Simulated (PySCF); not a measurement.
# How long does B3LYP take for C6H6GeS?

C6H6GeS (SMILES C#Cc1c[c]([GeH3])cs1) has 14 atoms, and is taken here as neutral and with spin multiplicity 1. A run at the B3LYP/def2-SVP level (164 basis functions) needed 11 s in PySCF, on 1 thread of an Arm Neoverse V1. Every run below took under a minute.

Neighbour distances include: Ge–C 1.93 Å, C–S 1.71 to 1.73 Å, C–C 1.20 to 1.42 Å, Ge–H 1.49 Å. NMR calculation, computed with PySCF 2.14.0 (with in-house routines). Settings: 6-31G* (146 functions); density fitting. B97-2 took 20 s on 1 thread of an Arm Neoverse V1. Result: mean C shielding 86.5 ppm, mean H shielding 27.47 ppm, HOMO–LUMO gap 5.19 eV.

The geometry is the same as above. Single point, computed with PySCF 2.14.0 (with in-house routines). Settings: def2-SVP (164 functions); density fitting. B3LYP took 11 s on 1 thread of an Arm Neoverse V1. Result: energy −2706.85732 hartree, HOMO–LUMO gap 5.10 eV, dipole 0.28 D.

Each time is the wall time of a single run on a shared host, where other jobs can slow it. The results hold for the settings shown, and need not be converged.
